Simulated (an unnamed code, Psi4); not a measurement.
# How long does MP2 take for CrO2Cl2?

CrO2Cl2 (SMILES [O]=[Cr](=[O])([Cl])[Cl]) has 5 atoms, and is taken here as neutral and with spin multiplicity 3, which need not be its ground state. A run at the MP2/def2-SVP level (95 basis functions) needed 3.9 min in the unnamed code, on 1 thread of an Arm Neoverse V1.

Neighbour distances: Cr–Cl 2.10 Å, Cr–O 1.54 Å. Single points, run with Psi4 1.11. Settings: unrestricted.

| Method | Basis | Energy (hartree) | Dipole (D) | Notes |
| --- | --- | --- | --- | --- |
| PBE | def2-SVP (95 functions) | −2114.08949 | 0.37 | also forces |
| TPSS | def2-SVP (95 functions) | −2114.93828 | 0.16 |  |
| r²SCAN | def2-SVP (95 functions) | −2114.67235 | 0.06 |  |
| HF | STO-3G (46 functions) | −2089.37901 | 3.27 |  |
| B3LYP | def2-SVP (95 functions) | −2114.80961 | 2.15 |  |
| PBE0 | def2-SVP (95 functions) | −2114.08817 | 0.29 |  |
| ωB97M-V | def2-SVP (95 functions) | −2114.59454 | 0.66 |  |
| DSD-PBEP86 | def2-SVP (95 functions) | −2113.30629 | – | 17 frozen orbitals; density fitting for correlation |

⟨S²⟩ of the unrestricted determinant reaches 2.45, against 2.00 for a pure spin state.

The geometry is the same as above. Single points, run with the unnamed code. Settings: def2-SVP (95 functions); unrestricted. Hardware for each run: 1 thread of an Arm Neoverse V1.

| Method | Energy (hartree) | Correlation energy (hartree) | Wall time | Notes |
| --- | --- | --- | --- | --- |
| PBE | −2114.08949 | – | 3.6 min |  |
| HF | −2111.30255 | – | 2.4 min |  |
| ωB97M-V | −2114.59452 | – | 12 min |  |
| B2PLYP | −2114.13613 | – | 2.9 min | 17 frozen orbitals |
| MP2 | −2112.24752 | −0.94497 | 3.9 min | 17 frozen orbitals |

No ratio to PBE is drawn for ωB97M-V, B2PLYP or MP2, because of searches for a lower state. ⟨S²⟩ of the unrestricted determinant reaches 2.88, against 2.00 for a pure spin state.

The MP2/def2-SVP run was launched with `dft run job.yaml --threads 1 --pin off --max-ram 3480MiB --events-out events.jsonl --progress --plain --runs-dir runs`.

Each time is the wall time of a single run on a host shared with other jobs, which makes it rough. The unnamed code was a development build of December 2026, and later builds may differ in speed. Unless noted, its times include a search for a lower state from other starts. Results belong to these settings; their convergence is not shown here.
